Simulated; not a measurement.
# Na2ZnS2: results and run times by method

The system is a crystal of composition Na2ZnS2. A relaxation of cell and atoms at the r²SCAN level (5 atoms, 6×6×6 k mesh) took 3.3 min, on 1 thread of an Arm Neoverse V1. Every run below took under five minutes.

Starting cell: 5 atoms, space group I4/mmm, edges of 6.402 Å, angles of 140.8°, 140.8° and 56.6°, 20.80 Å³ per atom. Relaxations of cell and atoms, computed with an electronic-structure code. Settings: a 6×6×6 k mesh; no spin polarisation. Each one ran with 1 thread of an Arm Neoverse V1.
- PBE (plane waves to 420 eV with PAW): 4.2 min; relaxed volume 34.89 Å³/atom, gap 2.55 eV
- r²SCAN (plane waves to 500 eV with PAW): 3.3 min; relaxed volume 23.32 Å³/atom, gap 1.38 eV

No ratio is drawn from the two times, since the runs differ in settings.

The r²SCAN run was launched with `dft run input.yaml --threads 1 --pin off --max-ram 3072MiB --backend cpu --events-out ev --progress --plain --runs-dir out`.

Times are wall-clock times, each measured once on a shared host, where other jobs can slow it. The times of the program are those of a development build of December 2026. Gaps are read on the k mesh, which can miss the band edges. Results belong to these settings; their convergence is not shown here.
